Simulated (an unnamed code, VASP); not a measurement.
# Timings for Ca2CoO3: r²SCAN

The system is a slab of composition Ca2CoO3. A run at the r²SCAN level (6 atoms, 2×6×1 k mesh) needed 34 min in VASP, with 1 MPI rank on an AMD EPYC (Zen 5).

Starting cell: 6 atoms, edges of 10.971, 3.404 and 14.284 Å, angles of 90°, 90° and 84.2°. Relaxation of the atoms, run with the unnamed code. Further output: DOS, populations and fields on a grid. Settings: plane waves to 420 eV with PAW; a 2×5×1 shifted k mesh; spin-polarised; started from an earlier run; PBEsol. Result: no gap, net moment 3.45 μB.

Another structure of this composition: 6 atoms, edges of 10.580, 3.305 and 10.528 Å, angles of 90°, 90° and 86.7°. Single point with forces, stress, populations and fields on a grid, run with VASP 6.6.1. Settings: plane waves to 580 eV with PAW (Ca_sv, Co, O); a 2×6×1 k mesh; spin-polarised. r²SCAN took 34 min with 1 MPI rank on an AMD EPYC (Zen 5). Result: no gap, largest force 2.706 eV/Å, net moment 3.51 μB.

The forces show that the atoms are well away from equilibrium. The time of r²SCAN includes a first step with PBE, which took 7.5 min.

Each step of the r²SCAN run was launched with `mpirun -np 1 vasp_std > vasp.out`.

Times are wall-clock times, each measured once on a shared host, where other jobs can slow it. The unnamed code was a development build of December 2026. The 2×6×1 mesh is coarse, and a denser one would cost more. The results hold for the settings shown, and need not be converged.
